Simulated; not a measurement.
# WNH2S2Cl: results and run times by method

WNH2S2Cl (SMILES [NH2][W](=[S])(=[S])[Cl]) has 7 atoms, and is taken here as neutral and with spin multiplicity 3, which need not be its ground state. A run at the CCSD(T)/def2-SVP level (110 basis functions) needed 95 s, on 2 threads of an Arm Neoverse V2. Every run below took under five minutes.

Neighbour distances: W–Cl 2.29 Å, W–S 2.19 to 2.21 Å, W–N 1.91 Å, N–H 1.02 Å. Single points, run with an electronic-structure code. Settings: unrestricted; core potential. Hardware for each run: 2 threads of an Arm Neoverse V2.

| Method | Basis | Energy (hartree) | Correlation energy (hartree) | Wall time | Notes |
| --- | --- | --- | --- | --- | --- |
| MP2 | def2-TZVPP (241 functions) | −1377.94152 | −1.18751 | 52 s | 16 frozen orbitals |
| CCSD(T) | def2-SVP (110 functions) | −1377.16021 | −0.93437 | 95 s | 16 frozen orbitals |

No cost ratio is given, since the runs differ in settings. ⟨S²⟩ of the unrestricted determinant reaches 2.26, against 2.00 for a pure spin state.

Another geometry was used too. Neighbour distances: W–Cl 2.28 Å, W–S 2.13 Å, W–N 1.91 Å, N–H 1.02 Å. Single point, run with an electronic-structure code. Settings: def2-TZVPD (236 functions); unrestricted; core potential. PBE0 took 70 s on 2 threads of an Arm Neoverse V2. Result: energy −1379.31434 hartree.

The CCSD(T)/def2-SVP run was launched with `dft run input.yaml --threads 2 --pin off --max-ram 5220MiB --events-out events.jsonl --progress --plain --runs-dir runs`.

Each time is the wall time of a single run on a shared host, where other jobs can slow it. The times of the program are those of a development build of December 2026. Unless noted, its times include a search for a lower state from other starts. Results belong to these settings; their convergence is not shown here.
